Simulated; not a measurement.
# ScTlS2 at 7 levels of theory: results, times and hardware

The system is a crystal of composition ScTlS2. A run at the G₀W₀@PBE level (4 atoms, 4×4×4 k mesh) finished in 14 min, on 2 threads of an Intel Xeon Platinum 8488C (Sapphire Rapids).

Cell: 4 atoms, space group R-3m, edges of 7.783 Å, angles of 28.2°, 23.28 Å³ per atom. Single points, computed with an electronic-structure code. Settings: no spin polarisation.

| Method | Basis | k mesh | Gap (eV) | Pressure (GPa) | Largest force (eV/Å) | Wall time | Hardware | Notes |
| --- | --- | --- | --- | --- | --- | --- | --- | --- |
| PBE | PAW, 420 eV | 8×8×8 | 0.81 | 0.7 | 0.014 | 1.2 s | 2 threads, AMD EPYC 9R45 (Zen 5) | also forces, stress and bands on a path |
| r²SCAN | PAW, 500 eV | 6×6×6 | 1.07 | 0.0 | 0.003 | 1.7 s | 2 threads, AMD EPYC 9R45 (Zen 5) | also forces and stress |
| HSE06 | PAW, 420 eV | 4×4×4 | 1.30 | 0.1 | 0.077 | 45 s | 4 threads, Arm Neoverse V2 | also forces, stress and bands on a path |
| G₀W₀@HSE06 | PAW, 420 eV | 4×4×4 | 1.60 | – | – | 6.2 min | 2 threads, Intel Xeon Platinum 8488C (Sapphire Rapids) | 350 empty bands; screening to 140 eV; contour deformation |
| G₀W₀@LDA | PAW, 420 eV | 4×4×4 | 1.33 | – | – | 3.6 min | 2 threads, Intel Xeon Platinum 8488C (Sapphire Rapids) | 350 empty bands; screening to 140 eV; contour deformation |
| G₀W₀@PBE | PAW, 420 eV | 4×4×4 | 1.39 | – | – | 14 min | 2 threads, Intel Xeon Platinum 8488C (Sapphire Rapids) | 643 empty bands; screening to 210 eV; contour deformation |

No ratio to PBE is drawn for the higher levels, since the runs differ in hardware or settings. The 1.60 eV of G₀W₀@HSE06 is a quasiparticle gap; its starting point has 1.30 eV.

Starting cell: 4 atoms, space group R-3m, edges of 7.805 Å, angles of 28.3°, 23.58 Å³ per atom. Relaxations of cell and atoms, run with an electronic-structure code. Settings: an 8×8×8 k mesh; no spin polarisation. Each run used 2 threads of an Arm Neoverse V1.

| Method | Basis | Relaxed volume (Å³/atom) | Gap (eV) | Wall time | Notes |
| --- | --- | --- | --- | --- | --- |
| PBEsol | PAW, 420 eV | 22.26 | 0.64 | 17 s |  |
| r²SCAN | PAW, 500 eV | 23.28 | 1.07 | 35 s | also fields on a grid |

No ratio is drawn from the two times, since the runs differ in settings.

The G₀W₀@PBE run was launched with `dft run input.yaml --threads 2 --pin off --max-ram 3686MiB --backend cpu --events-out ev --progress --plain --runs-dir out`.

Times are wall-clock times, each measured once on a host shared with other jobs, which makes it rough. The times of the program are those of a development build of December 2026. Gaps are read on the k mesh, which can miss the band edges. The results hold for the settings shown, and need not be converged.
